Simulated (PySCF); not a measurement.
# What LC-ωPBE and PBE0 cost for C3H11B2N

C3H11B2N (SMILES CBCBNC) has 17 atoms, and is taken here as neutral and with spin multiplicity 1. An NMR calculation at the PBE0/pcSseg-1 level (157 basis functions) took 10 s in PySCF, on 1 thread of an AMD EPYC 9B45 (Zen 5). Every run below took under a minute.

Neighbour distances include: C–N 1.44 Å, B–N 1.38 Å, B–C 1.56 to 1.60 Å, N–H 1.01 Å. NMR calculations, computed with PySCF 2.14.0 (with in-house routines). Settings: density fitting. Each one ran with 1 thread of an AMD EPYC 9B45 (Zen 5).

| Method | Basis | Mean C shielding (ppm) | Mean H shielding (ppm) | HOMO–LUMO gap (eV) | Wall time | Notes |
| --- | --- | --- | --- | --- | --- | --- |
| LC-ωPBE | 6-311G** (174 functions) | 163.9 | 29.12 | 11.97 | 19 s |  |
| PBE0 | pcSseg-1 (157 functions) | 154.3 | 28.71 | 6.90 | 10 s | also field gradients |
| ωB97X | pcSseg-1 (157 functions) | 159.5 | 28.93 | 11.50 | 12 s |  |

No ratio to LC-ωPBE/6-311G** is drawn for PBE0/pcSseg-1 or ωB97X/pcSseg-1, since the runs differ in settings.

Times are wall-clock times, each measured once on a host shared with other jobs, which makes it rough. The results hold for the settings shown, and need not be converged.
